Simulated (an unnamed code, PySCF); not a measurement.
# Timings for AlPH3Cl3: PBE, CCSD(T) and more

AlPH3Cl3 (SMILES [PH3+][Al-]([Cl])([Cl])[Cl]) has 8 atoms, and is taken here as neutral and with spin multiplicity 1. A run at the CCSD(T)/def2-TZVPP level (252 basis functions) finished in 2.2 min in the unnamed code, on 4 threads of an Arm Neoverse V1.

Neighbour distances: Al–Cl 2.11 Å, Al–P 2.48 Å, P–H 1.41 Å. Single points, run with the unnamed code. Each one ran with 4 threads of an Arm Neoverse V1.

| Method | Basis | Energy (hartree) | Correlation energy (hartree) | HOMO–LUMO gap (eV) | Dipole (D) | Wall time | Notes |
| --- | --- | --- | --- | --- | --- | --- | --- |
| LDA | def2-TZVPP (252 functions) | −1959.67424 | – | 5.53 | – | 1.4 s |  |
| BLYP-D4 | def2-TZVPP (252 functions) | −1966.47482 | – | 5.53 | – | 2.2 s |  |
| B97M-V | def2-TZVPP (252 functions) | −1965.97289 | – | 6.11 | – | 11 s |  |
| r²SCAN-D4 | def2-TZVPP (252 functions) | −1966.33791 | – | 6.17 | 5.59 | 5.5 s | also forces |
| HSE06-D4 | def2-TZVPP (252 functions) | −1965.74865 | – | 7.06 | – | 4.5 s |  |
| PBE0-D4 | def2-TZVPP (252 functions) | −1965.78539 | – | 7.84 | – | 4.4 s |  |
| r²SCANh-D4 | def2-TZVPP (252 functions) | −1966.33119 | – | 7.00 | – | 7.0 s |  |
| B2PLYP | def2-TZVPP (252 functions) | −1965.84445 | – | – | – | 6.0 s | 25 frozen orbitals |
| MP2 | def2-QZVPP (440 functions) | −1964.14228 | −0.88386 | – | – | 19 s | 25 frozen orbitals |
| RPA@PBE | def2-TZVPP (252 functions) | −1964.50612 | −1.36856 | – | – | 4.6 s | 25 frozen orbitals |
| CCSD(T) | def2-TZVPP (252 functions) | −1964.11651 | −0.91351 | – | – | 2.2 min | 25 frozen orbitals |

With matching settings and hardware, B2PLYP/def2-TZVPP took about 4.3 times as long as LDA/def2-TZVPP, RPA@PBE/def2-TZVPP about 3.3 times and CCSD(T)/def2-TZVPP about 92 times. No ratio to LDA/def2-TZVPP is drawn for r²SCAN-D4/def2-TZVPP or MP2/def2-QZVPP, since the runs differ in settings.

Neighbour distances: Al–Cl 2.11 Å, Al–P 2.48 Å, P–H 1.41 Å. Single points, run with PySCF 2.14.0. Settings: density fitting. Hardware for each run: 2 threads of an Intel Xeon Platinum 8488C (Sapphire Rapids).

| Method | Basis | Energy (hartree) | Correlation energy (hartree) | HOMO–LUMO gap (eV) | Dipole (D) | Notes |
| --- | --- | --- | --- | --- | --- | --- |
| PBE-D4 | def2-TZVPP (252 functions) | −1965.61509 | – | 5.55 | 5.40 |  |
| r²SCAN-D4 | def2-TZVPP (252 functions) | −1966.33815 | – | 6.17 | 5.59 |  |
| ωB97M-V | def2-TZVPP (252 functions) | −1966.36638 | – | 12.05 | 5.52 |  |
| PBE-QIDH | def2-TZVPP (252 functions) | −1965.35928 | – | – | – | 25 frozen orbitals |
| MP2 | def2-TZVPP (252 functions) | −1964.00676 | −0.80389 | – | – | 25 frozen orbitals |
| CCSD(T) | def2-TZVP (203 functions) | −1964.09711 | −0.89536 | – | – | 25 frozen orbitals |

Neighbour distances at the start: Al–Cl 2.12 to 2.13 Å, Al–P 2.50 Å, P–H 1.43 Å. Geometry optimisations, computed with the unnamed code.

| Method | Basis | Energy (hartree) | Dipole (D) | Wall time | Hardware |
| --- | --- | --- | --- | --- | --- |
| r²SCAN-D4 | def2-SVP (105 functions) | −1965.66494 | 5.81 | 1.7 min | 1 thread, AMD EPYC 7R43 (Zen 3) |
| PBE0-D4 | def2-TZVP (203 functions) | −1965.78437 | 5.63 | 51 s | 4 threads, Arm Neoverse V1 |

No ratio is drawn from the two times, since the runs differ in hardware and settings.

Another geometry was used too. Neighbour distances: Al–Cl 2.12 to 2.13 Å, Al–P 2.49 Å, P–H 1.43 Å. Single points, computed with the unnamed code. Settings: no search from other starts; started from an earlier run.

| Method | Basis | Energy (hartree) | Correlation energy (hartree) | HOMO–LUMO gap (eV) | Wall time | Hardware | Notes |
| --- | --- | --- | --- | --- | --- | --- | --- |
| PBE-D4 | def2-TZVP (203 functions) | −1965.61412 | – | 5.53 | 3.2 s | 2 threads, AMD EPYC 7R13 (Zen 3) |  |
| CCSD(T) | def2-TZVPP (252 functions) | −1964.11560 | −0.91425 | – | 3.4 s | 1 × NVIDIA H100 + 2 threads, AMD EPYC 7R13 (Zen 3) | 25 frozen orbitals |

No cost ratio is given, since the runs differ in hardware and settings.

The CCSD(T)/def2-TZVPP (CPU) run was launched with `dft run in.yaml --threads 4 --pin off --events-out ev --progress --plain --max-ram 10444MiB`.

Each time is the wall time of a single run on a host shared with other jobs, which makes it rough. Other jobs may have used the GPU too. The times of the unnamed code are those of a development build of December 2026. Unless noted, its times include a search for a lower state from other starts. Results belong to these settings; their convergence is not shown here.
